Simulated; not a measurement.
What PBE and HSE06 cost for SnClF3

SnClF3 has 5 atoms, and is taken here with a charge of +1 and with spin multiplicity 2. A run at the HSE06/def2-TZVPP level (185 basis functions) took 39 s, on 2 threads of an AMD EPYC 7R13 (Zen 3). Every run below took under a minute.

Neighbour distances: Sn–Cl 2.32 Å, Sn–F 1.93 Å. Single points, run with an electronic-structure code. Settings: no search from other starts; core potential. Each run used 2 threads of an AMD EPYC 7R13 (Zen 3).

Method     Basis                       Energy (hartree)  Wall time  Notes
PBE-D4     def2-TZVP (180 functions)   −973.39304        11 s       unrestricted; started from an earlier run
r²SCAN-D4  def2-TZVP (180 functions)   −973.77513        27 s       unrestricted; started from an earlier run
HSE06      def2-TZVPP (185 functions)  −973.37559        39 s       restricted open-shell
PBE0-D4    def2-TZVP (180 functions)   −973.40199        54 s       unrestricted; started from an earlier run

No ratio to PBE-D4/def2-TZVP is drawn for r²SCAN-D4/def2-TZVP, HSE06/def2-TZVPP or PBE0-D4/def2-TZVP, because of different settings or a start from an earlier run.

The HSE06/def2-TZVPP run was launched with:
    dft run in.yaml --threads 2 --pin off --events-out ev --progress --plain --max-ram 32768MiB --backend cpu

Each time is the wall time of a single run on a shared host, where other jobs can slow it. The times of the program are those of a development build of December 2026. The results hold for the settings shown, and need not be converged.
